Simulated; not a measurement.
# C7H8O at 8 levels of theory: results, times and hardware

C7H8O has 16 atoms, and is taken here with a charge of +1 and with spin multiplicity 2. A run at the CCSD(T)/def2-TZVPP level (360 basis functions) needed 2.9 min, on one NVIDIA H100 GPU and 2 threads of an AMD EPYC 7R13 (Zen 3). Every run below took under five minutes.

Neighbour distances: C–O 1.36 Å, C–C 1.38 to 1.50 Å, O–H 0.96 Å, C–H 1.08 to 1.09 Å. Single points, computed with an electronic-structure code. Settings: unrestricted. Hardware for each run: one NVIDIA H100 GPU and 2 threads of an AMD EPYC 7R13 (Zen 3).

| Method | Basis | Energy (hartree) | Correlation energy (hartree) | Wall time | Notes |
| --- | --- | --- | --- | --- | --- |
| PBE-D4 | def2-TZVPP (360 functions) | −346.19754 | – | 8.5 s |  |
| r²SCAN-D4 | def2-TZVPP (360 functions) | −346.42821 | – | 7.0 s |  |
| B3LYP-D4 | def2-TZVPP (360 functions) | −346.64720 | – | 8.0 s |  |
| PBE0-D4 | def2-TZVPP (360 functions) | −346.22142 | – | 6.0 s |  |
| ωB97M-V | def2-TZVPP (360 functions) | −346.47489 | – | 15 s |  |
| B2PLYP | def2-TZVPP (360 functions) | −346.32147 | – | 15 s | 8 frozen orbitals |
| MP2 | def2-QZVPP (696 functions) | −345.85771 | −1.37476 | 27 s | 8 frozen orbitals |
| CCSD(T) | def2-TZVPP (360 functions) | −345.87693 | −1.40876 | 2.9 min | 8 frozen orbitals |

No ratio to PBE-D4/def2-TZVPP is drawn for the higher levels, because of different settings or searches for a lower state. ⟨S²⟩ of the unrestricted determinant reaches 0.98, against 0.75 for a pure spin state.

The CCSD(T)/def2-TZVPP run was launched with `dft run in.yaml --threads 2 --pin off --events-out ev --progress --plain --max-ram 32768MiB --backend cuda --devices 0, --max-vram 18GiB`.

Each time is the wall time of a single run on a shared host, where other jobs can slow it. Other jobs may have used the GPU too. The program was a development build of December 2026, and later builds may differ in speed. Unless noted, its times include a search for a lower state from other starts. Results belong to these settings; their convergence is not shown here.
